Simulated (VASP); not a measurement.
A run of VASP 6.6.1 (single point; PBE, VASP PAW PBE potentials, release 64 (Al), no spin polarisation) on a cell of 1 atom gave:

Elastic tensor in Voigt notation (GPa, in the Cartesian axes of the cell as first typed):
```
 73  63  63   0   0   0
 63  73  63   0   0   0
 63  63  73   0   0   0
  0   0   0 -13   0   0
  0   0   0   0 -13   0
  0   0   0   0   0 -13
```

Note on the elastic constants: the cell is under a tension of 1.9 GPa (a pressure of −1.9 GPa), the mean of the first three numbers on OUTCAR's first "in kB" line. With IBRION = 6, VASP's tables follow a convention in which the nine constants of the upper-left block (C11, C12, …, C33) lack the cell's pressure, while stability, moduli and sound speeds follow from the slopes of stress against strain, which include it. So 1.9 GPa was taken from those nine, and the others, such as C44, are unchanged. That makes C11 73 GPa in place of 75, and the Voigt bulk modulus 66 GPa in place of 68.

Q: Which crystal is it?
A. Na (Im-3m)
B. Ta (Im-3m)
C. Al (Fm-3m)
D. Mo (Im-3m)

A: C. The cell as given: It takes space group Fm-3m (No. 225, cubic). The conventional cell has a = 4.040 Å, b = 4.040 Å, c = 4.040 Å, α = 90.00°, β = 90.00°, γ = 90.00°. Al (site symmetry m-3m) is surrounded by 12 Al at 2.86 Å.

Cost: the PBE single point behind this took 83 s of wall time on one MPI rank of Intel Xeon 6975P-C (Granite Rapids). The command was `mpirun -np 1 vasp_std > vasp.out`. The host was shared, so the time is rough.
